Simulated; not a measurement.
# The cost of calculations on Hf2S2

Hf2S2 has 4 atoms, and is taken here as neutral and with spin multiplicity 3, which need not be its ground state. A run at the PBE0-D4/def2-TZVP level (154 basis functions) needed 8.0 s, on 4 threads of an Arm Neoverse V1. Every run below took under a minute.

Neighbour distances: Hf–Hf 2.63 Å, Hf–S 2.39 Å. Single points, computed with an electronic-structure code. Settings: def2-TZVP (154 functions); unrestricted; no search from other starts; core potential. Hardware for each run: 4 threads of an Arm Neoverse V1.

| Method | Energy (hartree) | Wall time | Notes |
| --- | --- | --- | --- |
| PBE-D4 | −892.22318 | 4.3 s | started from an earlier run |
| r²SCAN-D4 | −892.49817 | 13 s | started from an earlier run |
| PBE0-D4 | −892.20467 | 8.0 s |  |

No ratio to PBE-D4 is drawn for r²SCAN-D4 or PBE0-D4, because of different settings or a start from an earlier run.

The PBE0-D4 run was launched with `dft run in.yaml --threads 4 --pin off --events-out ev --progress --plain --max-ram 3916MiB`.

Each time is the wall time of a single run on a host shared with other jobs, which makes it rough. The times of the program are those of a development build of December 2026. Results belong to these settings; their convergence is not shown here.
